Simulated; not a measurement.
# ScIn2 at 2 levels of theory: results, times and hardware

The system is a crystal of composition ScIn2. A run at the r²SCAN level (3 atoms, 12×12×14 k mesh) finished in 38 s, on 1 thread of an AMD EPYC 9R45 (Zen 5). Every run below took under five minutes.

Cell: 3 atoms, space group P6/mmm, edges of 4.977, 4.977 and 3.270 Å, angles of 90°, 90° and 120°, 23.38 Å³ per atom. Single points with forces and stress, run with an electronic-structure code. Settings: no spin polarisation. Each one ran with 1 thread of an AMD EPYC 9R45 (Zen 5).

| Method | Basis | k mesh | Gap (eV) | Pressure (GPa) | Wall time | Notes |
| --- | --- | --- | --- | --- | --- | --- |
| PBE | PAW, 420 eV | 6×6×6 | none | −0.2 | 1.6 s |  |
| r²SCAN | PAW, 500 eV | 12×12×14 | none | −1.6 | 38 s | also bands on a path, DOS, Bader charges and populations |

No ratio is drawn from the two times, since the runs differ in settings.

Starting cell: 3 atoms, space group P6/mmm, edges of 3.831, 3.831 and 4.296 Å, angles of 90°, 90° and 120°, 18.20 Å³ per atom. Relaxation of cell and atoms, run with an electronic-structure code. Settings: plane waves to 500 eV with PAW; a 6×6×6 k mesh; no spin polarisation. r²SCAN took 62 s on 1 thread of an Intel Xeon at 2.7 GHz. Result: relaxed volume 22.70 Å³/atom, no gap.

The r²SCAN (single point) run was launched with `dft run input.yaml --threads 1 --pin off --max-ram 3072MiB --backend cpu --events-out ev --progress --plain --runs-dir out`.

Each time is the wall time of a single run on a shared host, where other jobs can slow it. The times of the program are those of a development build of December 2026. Results belong to these settings; their convergence is not shown here.
